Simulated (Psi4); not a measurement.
# What PBE and B3LYP cost for GeH2F2

GeH2F2 (SMILES [F][GeH2][F]) has 5 atoms, and is taken here as neutral and with spin multiplicity 3, which need not be its ground state. A run at the B3LYP/6-31G* level (69 basis functions) finished in 13 s in Psi4, on 1 thread of an AMD EPYC 9R45 (Zen 5).

Neighbour distances: Ge–F 1.72 Å, Ge–H 1.53 Å. Single points, computed with Psi4 1.11. Settings: unrestricted.

| Method | Basis | Energy (hartree) | Dipole (D) | Wall time | Hardware | Notes |
| --- | --- | --- | --- | --- | --- | --- |
| PBE | cc-pVDZ (65 functions) | −2277.14297 | 1.60 | 32 s | 1 thread, Intel Xeon Platinum 8559C (Emerald Rapids) | also forces |
| r²SCAN | cc-pVDZ (65 functions) | −2277.54935 | 1.57 | 54 s | 1 thread, Intel Xeon Platinum 8559C (Emerald Rapids) | also forces |
| HF | 3-21G (44 functions) | −2263.99847 | 5.42 | 1.8 s | 1 thread, AMD EPYC 9R45 (Zen 5) | also forces |
| B3LYP | 6-31G* (69 functions) | −2277.41762 | 2.26 | 13 s | 1 thread, AMD EPYC 9R45 (Zen 5) | Cartesian functions |
| HSE06 | cc-pVDZ (65 functions) | −2277.19147 | 1.82 | 56 s | 1 thread, AMD EPYC 9R45 (Zen 5) | also forces |

No ratio to PBE/cc-pVDZ is drawn for r²SCAN/cc-pVDZ, B3LYP/6-31G* or HSE06/cc-pVDZ, since the runs differ in hardware or settings.

The B3LYP/6-31G* run was launched with `python run.py`.

Times are wall-clock times, each measured once on a host shared with other jobs, which makes it rough. Results belong to these settings; their convergence is not shown here.
